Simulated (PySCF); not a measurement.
# The cost of calculations on C8H8Er

C8H8Er has 17 atoms, and is taken here with a charge of −1 and with spin multiplicity 1. A run at the B3LYP level (185 basis functions) finished in 20 s in PySCF, on 4 threads of an Intel Xeon, building on an earlier run. Every run below took under a minute.

Neighbour distances: Er–C 2.46 to 2.59 Å, C–C 1.44 to 1.50 Å, C–H 1.09 to 1.10 Å. Single points with forces, computed with PySCF 2.14.0. Settings: Er lcecp-1-SVP with ECP57, C def2-SVP, H def2-SVP (185 functions); density fitting; 11 f electrons in the core, outside the multiplicity; started from an earlier run. Each run used 4 threads of an Intel Xeon.

| Method | Energy (hartree) | HOMO–LUMO gap (eV) | Wall time |
| --- | --- | --- | --- |
| BLYP | −347.34957 | 1.20 | 20 s |
| revPBE | −347.51013 | 1.43 | 20 s |
| B3LYP | −347.55520 | 2.48 | 20 s |
| TPSSh | −347.58814 | 2.19 | 29 s |

No ratio to BLYP is drawn for B3LYP or TPSSh, because of a start from an earlier run. The highest filled level lies above zero in at least one run, where the extra charge is then held only by the finite basis.

The B3LYP run was launched with `OMP_NUM_THREADS=4 python run.py`.

Times are wall-clock times, each measured once on a shared host, where other jobs can slow it. Results belong to these settings; their convergence is not shown here.
